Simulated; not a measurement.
# What PBE and r²SCAN cost for TiAu2Zn

The system is a crystal of composition TiAu2Zn. A relaxation of cell and atoms at the r²SCAN level (4 atoms, 12×12×12 k mesh) took 2.4 min, on 1 thread of an Arm Neoverse V1.

Starting cell: 4 atoms, space group Fm-3m, edges of 4.549 Å, angles of 60°, 16.64 Å³ per atom. Relaxation of cell and atoms, computed with an electronic-structure code. Settings: plane waves to 500 eV with PAW; a 12×12×12 k mesh; no spin polarisation. r²SCAN took 2.4 min on 1 thread of an Arm Neoverse V1. Result: relaxed volume 16.20 Å³/atom, no gap.

Starting cell: 4 atoms, space group Fm-3m, edges of 4.511 Å, angles of 60°, 16.23 Å³ per atom. Relaxation of cell and atoms, run with an electronic-structure code. Settings: plane waves to 420 eV with PAW; a 6×6×6 k mesh; no spin polarisation. PBE took 12 s on 1 thread of an Arm Neoverse V1. Result: relaxed volume 16.64 Å³/atom, no gap.

The r²SCAN run was launched with `dft run input.yaml --threads 1 --pin off --max-ram 2560MiB --backend cpu --events-out ev --progress --plain --runs-dir out`.

Each time is the wall time of a single run on a host shared with other jobs, which makes it rough. The program was a development build of December 2026, and later builds may differ in speed. The results hold for the settings shown, and need not be converged.
